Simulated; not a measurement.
# Timings for AlSnSiPH2: HF and r²SCAN

AlSnSiPH2 has 6 atoms, and is taken here as neutral and with spin multiplicity 1. A run at the r²SCAN-D4/def2-SVP level (90 basis functions) took 2.3 s, on 1 thread of an Intel Xeon at 2.7 GHz.

Neighbour distances include: Sn–P 2.43 Å, Sn–Si 2.60 Å, Si–P 2.28 Å, Al–P 2.26 Å. Single points, computed with an electronic-structure code. Each run used 1 thread of an Intel Xeon at 2.7 GHz.

| Method | Basis | Energy (hartree) | HOMO–LUMO gap (eV) | Wall time | Notes |
| --- | --- | --- | --- | --- | --- |
| r²SCAN-D4 | def2-SVP (90 functions) | −1088.48353 | 0.93 | 2.3 s | no search from other starts; core potential |
| HF | STO-3G (56 functions) | −6825.90398 | – | 1.3 s |  |

No cost ratio is given, since the runs differ in settings.

The r²SCAN-D4/def2-SVP run was launched with `dft run input.yaml --threads 1 --pin off --max-ram 2610MiB --events-out events.jsonl --progress --plain --runs-dir runs`.

Times are wall-clock times, each measured once on a host shared with other jobs, which makes it rough. The program was a development build of December 2026, and later builds may differ in speed. Unless noted, its times include a search for a lower state from other starts. The results hold for the settings shown, and need not be converged.
